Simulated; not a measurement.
How long does r²SCAN take for CHGeSi?

CHGeSi (SMILES [CH-]=[Si]=[Ge]) has 4 atoms, and is taken here with a charge of −1 and with spin multiplicity 1. A run at the r²SCAN-D4/def2-SVPD level (90 basis functions) needed 1.3 s, on 2 threads of an Arm Neoverse V2.

Neighbour distances: Ge–Si 2.19 Å, Si–C 1.75 Å, C–H 1.13 Å. Single points, computed with an electronic-structure code. Each run used 2 threads of an Arm Neoverse V2.

Method     Basis                     Energy (hartree)  Wall time  Notes
r²SCAN-D4  def2-SVPD (90 functions)  −2404.65973       1.3 s      no search from other starts
HF         STO-3G (33 functions)     −2374.88358       0.18 s

No cost ratio is given, since the runs differ in settings.

The r²SCAN-D4/def2-SVPD run was launched with:
    dft run input.yaml --threads 2 --pin off --max-ram 4350MiB --events-out events.jsonl --progress --plain --runs-dir runs

Times are wall-clock times, each measured once on a host shared with other jobs, which makes it rough. The times of the program are those of a development build of December 2026. Unless noted, its times include a search for a lower state from other starts. Results belong to these settings; their convergence is not shown here.
